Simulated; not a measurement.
# The cost of calculations on CH7BNO

CH7BNO has 11 atoms, and is taken here as neutral and with spin multiplicity 2. A geometry optimisation at the PBE0/6-31G* level (74 basis functions) finished in 43 s, on 2 threads of an AMD EPYC 7R43 (Zen 3). Every run below took under a minute.

Neighbour distances at the start include: B–O 1.37 Å, B–N 1.40 Å, O–H 0.96 Å, N–H 1.01 Å. No bond of normal length joins BNH3O and CH4, which come within 2.40 Å. Geometry optimisation, run with an electronic-structure code. Settings: 6-31G* (74 functions); unrestricted. PBE0 took 43 s on 2 threads of an AMD EPYC 7R43 (Zen 3). Result: energy −196.91400 hartree, dipole 0.50 D.

Neighbour distances at the start include: B–O 1.37 Å, B–N 1.40 Å, O–H 0.97 Å, N–H 1.02 to 1.03 Å. No bond of normal length joins BNH3O and CH4, which come within 2.39 Å. Geometry optimisation, computed with an electronic-structure code. Settings: def2-SVP (91 functions); unrestricted. PBE-D4 took 44 s on 4 threads of an Arm Neoverse V1. Result: energy −196.76608 hartree, dipole 0.40 D.

The PBE0/6-31G* run was launched with `dft run input.yaml --threads 2 --pin off --max-ram 3072MiB --backend cpu --events-out ev --progress --plain --runs-dir out`.

Each time is the wall time of a single run on a shared host, where other jobs can slow it. The program was a development build of December 2026, and later builds may differ in speed. Unless noted, its times include a search for a lower state from other starts. Results belong to these settings; their convergence is not shown here.
